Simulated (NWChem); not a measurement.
# The cost of calculations on C3H4N

C3H4N (SMILES C=CC=[N]) has 8 atoms, and is taken here as neutral and with spin multiplicity 2. A run at the B3LYP/6-31G* level (68 basis functions) took 32 s in NWChem, on 1 thread of an AMD EPYC 9R45 (Zen 5). Every run below took under a minute.

Neighbour distances: C–N 1.23 Å, C–C 1.32 to 1.47 Å, C–H 1.08 to 1.10 Å. Single points with forces, computed with NWChem 7.3.0. Settings: unrestricted. Each run used 1 thread of an AMD EPYC 9R45 (Zen 5).

| Method | Basis | Energy (hartree) | Dipole (D) | Wall time | Notes |
| --- | --- | --- | --- | --- | --- |
| HF | 3-21G (44 functions) | −169.36721 | 2.76 | 2.8 s |  |
| B3LYP | 6-31G* (68 functions) | −171.38397 | 2.92 | 32 s | Cartesian functions |

No cost ratio is given, since the runs differ in settings. ⟨S²⟩ of the unrestricted determinant reaches 1.25, against 0.75 for a pure spin state.

The B3LYP/6-31G* run was launched with `nwchem c3h4n.nw > c3h4n.out`.

Times are wall-clock times, each measured once on a host shared with other jobs, which makes it rough. The results hold for the settings shown, and need not be converged.
